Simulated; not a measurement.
# Timings for C2H4Mg: HF and r²SCAN

C2H4Mg has 7 atoms, and is taken here as neutral and with spin multiplicity 1. A run at the r²SCAN-D4/def2-SVP level (66 basis functions) finished in 0.74 s, on 1 thread of an Intel Xeon 6975P-C (Granite Rapids). Every run below took under ten seconds.

Neighbour distances: C–C 1.20 Å, Mg–H 1.62 Å, C–H 1.05 to 1.06 Å. No bond of normal length joins C2H2, MgH and H, which come within 1.30 Å. Single points, computed with an electronic-structure code. Each run used 1 thread of an Intel Xeon 6975P-C (Granite Rapids).
- r²SCAN-D4 (def2-SVP, 66 functions; no search from other starts): 0.74 s; energy −278.27030 hartree, HOMO–LUMO gap 2.12 eV
- HF (STO-3G, 23 functions): 0.08 s; energy −273.85933 hartree

No cost ratio is given, since the runs differ in settings.

The r²SCAN-D4/def2-SVP run was launched with `dft run input.yaml --threads 1 --pin off --max-ram 2610MiB --events-out events.jsonl --progress --plain --runs-dir runs`.

Each time is the wall time of a single run on a shared host, where other jobs can slow it. The times of the program are those of a development build of December 2026. Unless noted, its times include a search for a lower state from other starts. Results belong to these settings; their convergence is not shown here.
